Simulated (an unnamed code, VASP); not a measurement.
Timings for C: PBE, HSE06 and more

The system is a crystal of composition C. A relaxation of cell and atoms at the HSE06 level (2 atoms, 6×6×6 k mesh) needed 6.8 min in VASP, with 1 MPI rank on an Intel Xeon Platinum 8259CL (Cascade Lake).

Starting cell: 2 atoms, space group Fd-3m, edges of 2.522 Å, angles of 60°, 5.67 Å³ per atom. Relaxations of cell and atoms, computed with VASP 6.6.1. Settings: plane waves to 600 eV with PAW (C); no spin polarisation. Each one ran with 1 MPI rank on an Intel Xeon Platinum 8259CL (Cascade Lake).

Method  k mesh    Relaxed volume (Å³/atom)  Gap (eV)  Wall time
PBE     10×10×10  5.69                      4.16      7.6 s
r²SCAN  10×10×10  5.65                      4.38      36 s
HSE06   6×6×6     5.57                      5.36      6.8 min

No ratio to PBE is drawn for r²SCAN or HSE06, since the runs differ in settings. The gap is 0.22 eV wider with r²SCAN than with PBE. The times of r²SCAN and HSE06 include a first step with PBE, which took 3.4 s and 3.0 s.

The starting cell is the same as at the start above. Relaxations of cell and atoms, computed with the unnamed code. Settings: no spin polarisation.

Method  Basis        k mesh    Relaxed volume (Å³/atom)  Gap (eV)
PBE     PAW, 420 eV  10×10×10  5.69                      4.17
r²SCAN  PAW, 500 eV  10×10×10  5.64                      4.41
HSE06   PAW, 420 eV  6×6×6     5.57                      5.37

No ratio to PBE is drawn for r²SCAN or HSE06, since the runs differ in hardware or settings.

Each step of the HSE06 (VASP) run was launched with:
    mpirun -np 1 vasp_std > vasp.out

Times are wall-clock times, each measured once on a shared host, where other jobs can slow it. The unnamed code was a development build of December 2026. Gaps are read on the k mesh, which can miss the band edges. Results belong to these settings; their convergence is not shown here.
